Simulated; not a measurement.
# AsF2: results and run times by method

AsF2 has 3 atoms, and is taken here as neutral and with spin multiplicity 6, which need not be its ground state. A run at the CCSDT(Q)/cc-pVDZ level (55 basis functions) took 1.8 min, on 1 thread of an Arm Neoverse V2. Every run below took under five minutes.

Neighbour distances: As–F 1.80 Å. Single points, computed with an electronic-structure code.

| Method | Basis | Energy (hartree) | Correlation energy (hartree) | Wall time | Hardware | Notes |
| --- | --- | --- | --- | --- | --- | --- |
| BLYP | cc-pVDZ (55 functions) | −2435.06132 | – | 4.4 s | 1 thread, Arm Neoverse V2 | unrestricted |
| PBE | cc-pVDZ (55 functions) | −2434.51294 | – | 4.3 s | 1 thread, Arm Neoverse V2 | unrestricted |
| r²SCAN | cc-pVDZ (55 functions) | −2434.93640 | – | 17 s | 1 thread, Arm Neoverse V2 | unrestricted |
| HF | cc-pVDZ (55 functions) | −2432.59166 | – | 2.7 s | 1 thread, Arm Neoverse V2 | unrestricted |
| B3LYP | cc-pVDZ (55 functions) | −2435.04274 | – | 4.0 s | 1 thread, Arm Neoverse V2 | unrestricted |
| PBE0 | cc-pVDZ (55 functions) | −2434.55080 | – | 4.0 s | 1 thread, Arm Neoverse V2 | unrestricted |
| ωB97M-V | cc-pVDZ (55 functions) | −2434.81785 | – | 32 s | 1 thread, Arm Neoverse V2 | unrestricted |
| B2PLYP | cc-pVDZ (55 functions) | −2434.42744 | – | 8.5 s | 1 thread, Arm Neoverse V2 | 16 frozen orbitals; unrestricted |
| MP2 | def2-SVP (60 functions) | −2432.54076 | −0.38041 | 10 s | 1 thread, Arm Neoverse V2 | 16 frozen orbitals; unrestricted |
| RPA@PBE | cc-pVDZ (55 functions) | −2433.23371 | −0.77519 | 8.5 s | 1 thread, Arm Neoverse V2 | 16 frozen orbitals; unrestricted |
| BCCD | cc-pVDZ (55 functions) | −2432.99752 | −0.40586 | 20 s | 1 thread, Arm Neoverse V2 | 16 frozen orbitals; unrestricted |
| CCSD(T) | cc-pVDZ (55 functions) | −2433.00531 | −0.41365 | 21 s | 1 thread, Arm Neoverse V2 | 16 frozen orbitals; unrestricted |
| CCSD(T) | def2-TZVPP (110 functions) | −2433.27872 | −0.58216 | 9.5 s | 1 × NVIDIA H100 + 2 threads, AMD EPYC 7R13 (Zen 3) | 16 frozen orbitals; restricted open-shell |
| CCSDT(Q) | cc-pVDZ (55 functions) | −2433.01140 | −0.41972 | 1.8 min | 1 thread, Arm Neoverse V2 | 16 frozen orbitals; unrestricted |

No ratio to PBE/cc-pVDZ is drawn for the higher levels, because of different hardware or settings or searches for a lower state. CCSDT(Q)/cc-pVDZ lies 6.09 millihartree below CCSD(T)/cc-pVDZ. The T1 diagnostic reaches 0.065, so coupled cluster is less dependable here than usual.

The CCSDT(Q)/cc-pVDZ run was launched with `dft run in.yaml --threads 1 --pin off --events-out ev --progress --plain --max-ram 2393MiB`.

Each time is the wall time of a single run on a shared host, where other jobs can slow it. Other jobs may have used the GPU too. The program was a development build of December 2026, and later builds may differ in speed. Unless noted, its times include a search for a lower state from other starts. The results hold for the settings shown, and need not be converged.
